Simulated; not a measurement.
What LDA and CCSD(T) cost for CH7BSi2

CH7BSi2 (SMILES [SiH3]B1C[SiH2]1) has 11 atoms, and is taken here as neutral and with spin multiplicity 1. A run at the CCSD(T)/def2-TZVPP level (244 basis functions) needed 7.1 min, on 2 threads of an Arm Neoverse V2.

Neighbour distances include: Si–C 2.03 Å, B–Si 1.90 to 1.99 Å, B–C 1.49 Å, Si–H 1.48 to 1.49 Å. Single points, computed with an electronic-structure code. Hardware for each run: 2 threads of an Arm Neoverse V2.

Method     Basis                       Energy (hartree)  Correlation energy (hartree)  HOMO–LUMO gap (eV)  Dipole (D)  Wall time  Notes
LDA        def2-TZVPP (244 functions)  −643.09350        –                             3.07                –           1.6 s
revPBE-D4  def2-TZVPP (244 functions)  −646.00027        –                             3.16                –           2.8 s
B97M-V     def2-TZVPP (244 functions)  −645.98301        –                             3.54                –           14 s
r²SCAN-D4  def2-TZVPP (244 functions)  −646.01684        –                             3.48                1.54        6.5 s      also forces
HF         pcseg-2 (226 functions)     −644.43815        –                             –                   1.56        3.2 s      also forces
BHLYP-D4   def2-TZVPP (244 functions)  −646.08024        –                             6.90                –           4.1 s
HSE06-D4   def2-TZVPP (244 functions)  −645.76775        –                             4.23                –           4.2 s
PBE0-D4    def2-TZVPP (244 functions)  −645.78632        –                             5.00                –           3.9 s
PBE-QIDH   def2-TZVPP (244 functions)  −645.59387        –                             –                   –           7.5 s      12 frozen orbitals
MP2        def2-QZVPP (464 functions)  −645.02556        −0.55707                      –                   –           26 s       12 frozen orbitals
RPA@PBE    def2-TZVPP (244 functions)  −645.36912        −0.97356                      –                   –           6.0 s      12 frozen orbitals
CCSD(T)    def2-TZVPP (244 functions)  −645.05327        −0.60537                      –                   –           7.1 min    12 frozen orbitals

On like hardware and at like settings, PBE-QIDH/def2-TZVPP took about 4.6 times as long as LDA/def2-TZVPP, RPA@PBE/def2-TZVPP about 3.6 times and CCSD(T)/def2-TZVPP about 260 times. No ratio to LDA/def2-TZVPP is drawn for r²SCAN-D4/def2-TZVPP or MP2/def2-QZVPP, since the runs differ in settings.

The CCSD(T)/def2-TZVPP run was launched with:
    dft run in.yaml --threads 2 --pin off --events-out ev --progress --plain --max-ram 4352MiB

Each time is the wall time of a single run on a shared host, where other jobs can slow it. The times of the program are those of a development build of December 2026. Unless noted, its times include a search for a lower state from other starts. The results hold for the settings shown, and need not be converged.
